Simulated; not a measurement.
Timings for CH6InSi: r²SCAN, CCSD(T) and more

CH6InSi (SMILES [CH3][In][SiH3]) has 9 atoms, and is taken here as neutral and with spin multiplicity 2. A run at the CCSD(T)/def2-SVP level (88 basis functions) finished in 8.1 s, on 2 threads of an Intel Xeon 6975P-C (Granite Rapids). Every run below took under ten seconds.

Neighbour distances: In–Si 2.65 Å, In–C 2.21 Å, Si–H 1.50 Å, C–H 1.10 Å. Single points, computed with an electronic-structure code. Settings: unrestricted; core potential. Each one ran with 2 threads of an Intel Xeon 6975P-C (Granite Rapids).

Method   Basis                       Energy (hartree)  Correlation energy (hartree)  Dipole (D)  Wall time  Notes
PBE0     def2-TZVPD (190 functions)  −521.15267        –                             1.04        5.4 s      also forces
MP2      def2-TZVPP (207 functions)  −520.08095        −0.58064                      –           3.9 s      10 frozen orbitals
CCSD(T)  def2-SVP (88 functions)     −519.73250        −0.38492                      –           8.1 s      10 frozen orbitals

No ratio to PBE0/def2-TZVPD is drawn for MP2/def2-TZVPP or CCSD(T)/def2-SVP, since the runs differ in settings.

Another geometry was used too. Neighbour distances: In–Si 2.85 Å, In–C 2.35 Å, Si–H 1.47 to 1.48 Å, C–H 1.09 Å. Single point, computed with an electronic-structure code. Settings: def2-SVP (88 functions); unrestricted; no search from other starts; core potential. r²SCAN-D4 took 1.8 s on 2 threads of an Intel Xeon 6975P-C (Granite Rapids). Result: energy −521.18106 hartree.

The CCSD(T)/def2-SVP run was launched with:
    dft run input.yaml --threads 2 --pin off --max-ram 4350MiB --events-out events.jsonl --progress --plain --runs-dir runs

Times are wall-clock times, each measured once on a shared host, where other jobs can slow it. The program was a development build of December 2026, and later builds may differ in speed. Unless noted, its times include a search for a lower state from other starts. Results belong to these settings; their convergence is not shown here.
